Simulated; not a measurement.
# How long does HSE06 take for Pb32NS32?

The system is a supercell of composition Pb32NS32. A run at the HSE06 level (65 atoms, 1×1×1 shifted k mesh) finished in 1.7 min, on one NVIDIA GB300 GPU and 8 threads of an Arm Neoverse V2.

Cell: 65 atoms, edges of 11.800 Å, angles of 90°, 25.28 Å³ per atom. Single point with forces, populations and analysis of states, computed with an electronic-structure code. Settings: plane waves to 420 eV with PAW; a 1×1×1 shifted k mesh; spin-polarised; symmetry off. HSE06 took 1.7 min on one NVIDIA GB300 GPU and 8 threads of an Arm Neoverse V2. Result: gap 0.89 eV, largest force 0.370 eV/Å, net moment 3.00 μB.

Starting cell: 65 atoms, edges of 11.800 Å, angles of 90°, 25.28 Å³ per atom. Its atoms' positions may differ from those above. Relaxation of the atoms, run with an electronic-structure code. Further output: populations. Settings: plane waves to 420 eV with PAW; a 1×1×1 shifted k mesh; spin-polarised; symmetry off. PBEsol took 42 s on one NVIDIA GB300 GPU and 8 threads of an Arm Neoverse V2. Result: gap 0.41 eV, net moment 3.00 μB.

The HSE06 run was launched with `dft run in.yaml --threads 8 --pin off --max-ram 118750MiB --runs-dir r --events-out ev --progress --plain --backend cuda --devices 0,`.

Times are wall-clock times, each measured once on a host shared with other jobs, which makes it rough. Other jobs may have used the GPU too. The times of the program are those of a development build of December 2026. With spin, its times can include a search for a lower state. Gaps lie between the cell's highest filled and lowest empty level on the k mesh. The results hold for the settings shown, and need not be converged.
